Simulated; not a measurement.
What PBE and PBE0 cost for Li14

Li14 has 14 atoms, and is taken here as neutral and with spin multiplicity 3, which need not be its ground state. A run at the PBE0/def2-TZVP level (196 basis functions) took 32 s, on 4 threads of an Arm Neoverse V1. Every run below took under a minute.

Neighbour distances: Li–Li 2.70 to 3.18 Å. Single points, run with an electronic-structure code. Settings: def2-TZVP (196 functions); unrestricted; no search from other starts. Hardware for each run: 4 threads of an Arm Neoverse V1.

Method  Energy (hartree)  Wall time  Notes
PBE     −104.98546        21 s       started from an earlier run
r²SCAN  −105.21584        56 s       started from an earlier run
PBE0    −105.03634        32 s

No ratio to PBE is drawn for r²SCAN or PBE0, because of different settings or a start from an earlier run. ⟨S²⟩ of the unrestricted determinant reaches 2.42, against 2.00 for a pure spin state.

The PBE0 run was launched with:
    dft run in.yaml --threads 4 --pin off --events-out ev --progress --plain --max-ram 3916MiB

Each time is the wall time of a single run on a host shared with other jobs, which makes it rough. The program was a development build of December 2026, and later builds may differ in speed. The results hold for the settings shown, and need not be converged.
